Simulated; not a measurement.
# How long does CCSD(T) take for C2H5ClFSi?

C2H5ClFSi (SMILES [CH2][Si](C)(F)Cl) has 10 atoms, and is taken here as neutral and with spin multiplicity 2. A run at the CCSD(T)/def2-SVP level (103 basis functions) finished in 85 s, on 2 threads of an AMD EPYC (Zen 3).

Neighbour distances: Si–Cl 2.07 Å, Si–F 1.62 Å, Si–C 1.83 to 1.85 Å, C–H 1.10 Å. Single points, run with an electronic-structure code. Settings: unrestricted. Each run used 2 threads of an AMD EPYC (Zen 3).

| Method | Basis | Energy (hartree) | Correlation energy (hartree) | Dipole (D) | Wall time | Notes |
| --- | --- | --- | --- | --- | --- | --- |
| PBE0 | def2-TZVPD (248 functions) | −928.47788 | – | 2.51 | 49 s | also forces |
| MP2 | def2-TZVPP (247 functions) | −927.60158 | −0.87185 | – | 32 s | 13 frozen orbitals |
| CCSD(T) | def2-SVP (103 functions) | −926.97800 | −0.73345 | – | 85 s | 13 frozen orbitals |

No ratio to PBE0/def2-TZVPD is drawn for MP2/def2-TZVPP or CCSD(T)/def2-SVP, since the runs differ in settings.

Another geometry was used too. Neighbour distances: Si–Cl 2.02 Å, Si–F 1.62 Å, Si–C 1.84 to 1.90 Å, C–H 1.07 to 1.09 Å. Single point, run with an electronic-structure code. Settings: def2-SVP (103 functions); unrestricted; no search from other starts. r²SCAN-D4 took 9.3 s on 2 threads of an AMD EPYC (Zen 3). Result: energy −928.31844 hartree.

The CCSD(T)/def2-SVP run was launched with `dft run input.yaml --threads 2 --pin off --max-ram 4350MiB --events-out events.jsonl --progress --plain --runs-dir runs`.

Times are wall-clock times, each measured once on a host shared with other jobs, which makes it rough. The times of the program are those of a development build of December 2026. Unless noted, its times include a search for a lower state from other starts. The results hold for the settings shown, and need not be converged.
